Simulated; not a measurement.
# Timings for Li21: PBE, RPA@PBE and more

Li21 has 21 atoms, and is taken here with a charge of −1 and with spin multiplicity 1. A run at the RPA@PBE/def2-TZVPD level (357 basis functions) took 51 s, on 4 threads of an Arm Neoverse V2, building on an earlier run.

Neighbour distances: Li–Li 2.63 to 3.19 Å. Single points, run with an electronic-structure code. Settings: no search from other starts. Each one ran with 4 threads of an Arm Neoverse V2.

| Method | Basis | Energy (hartree) | Correlation energy (hartree) | HOMO–LUMO gap (eV) | Wall time | Notes |
| --- | --- | --- | --- | --- | --- | --- |
| PBE | def2-TZVPD (357 functions) | −157.61827 | – | 0.39 | 14 s | started from an earlier run; also forces |
| r²SCAN | def2-TZVPD (357 functions) | −157.95714 | – | 0.44 | 24 s | started from an earlier run |
| HF | STO-3G (105 functions) | −154.09034 | – | 3.93 | 1.1 s |  |
| CAM-B3LYP | def2-TZVPD (357 functions) | −157.67224 | – | 2.30 | 34 s | started from an earlier run |
| PBE0 | def2-TZVPD (357 functions) | −157.69055 | – | 1.12 | 19 s | started from an earlier run |
| B2PLYP | def2-TZVPD (357 functions) | −157.85863 | – | – | 51 s | no frozen orbitals; started from an earlier run |
| MP2 | def2-TZVPD (357 functions) | −157.49644 | −1.07386 | – | 30 s | no frozen orbitals; started from an earlier run |
| RPA@PBE | def2-TZVPD (357 functions) | −158.49947 | −2.14093 | – | 51 s | no frozen orbitals; started from an earlier run |

No ratio to PBE/def2-TZVPD is drawn for the higher levels, since the runs differ in settings. The highest filled level lies above zero in at least one run, where the extra charge is then held only by the finite basis.

The RPA@PBE/def2-TZVPD run was launched with `dft run in.yaml --threads 4 --pin off --events-out ev --progress --plain --max-ram 4787MiB`.

Times are wall-clock times, each measured once on a shared host, where other jobs can slow it. The program was a development build of December 2026, and later builds may differ in speed. The results hold for the settings shown, and need not be converged.
